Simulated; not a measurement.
# Timings for C2H6BeFSi: HF and r²SCAN

C2H6BeFSi has 11 atoms, and is taken here with a charge of +1 and with spin multiplicity 1. A run at the r²SCAN-D4/def2-SVP level (99 basis functions) finished in 0.88 s, on 2 threads of an Intel Xeon 6975P-C (Granite Rapids). Every run below took under ten seconds.

Neighbour distances include: Si–F 1.59 Å, Si–C 1.82 Å, C–C 1.54 Å, Be–C 1.78 to 1.99 Å. Single points, computed with an electronic-structure code. Hardware for each run: 2 threads of an Intel Xeon 6975P-C (Granite Rapids).

| Method | Basis | Energy (hartree) | Wall time | Notes |
| --- | --- | --- | --- | --- |
| r²SCAN-D4 | def2-SVP (99 functions) | −483.25359 | 0.88 s | no search from other starts |
| HF | STO-3G (35 functions) | −476.16686 | 0.12 s |  |

No cost ratio is given, since the runs differ in settings.

The r²SCAN-D4/def2-SVP run was launched with `dft run input.yaml --threads 2 --pin off --max-ram 4350MiB --events-out events.jsonl --progress --plain --runs-dir runs`.

Each time is the wall time of a single run on a shared host, where other jobs can slow it. The program was a development build of December 2026, and later builds may differ in speed. Unless noted, its times include a search for a lower state from other starts. Results belong to these settings; their convergence is not shown here.
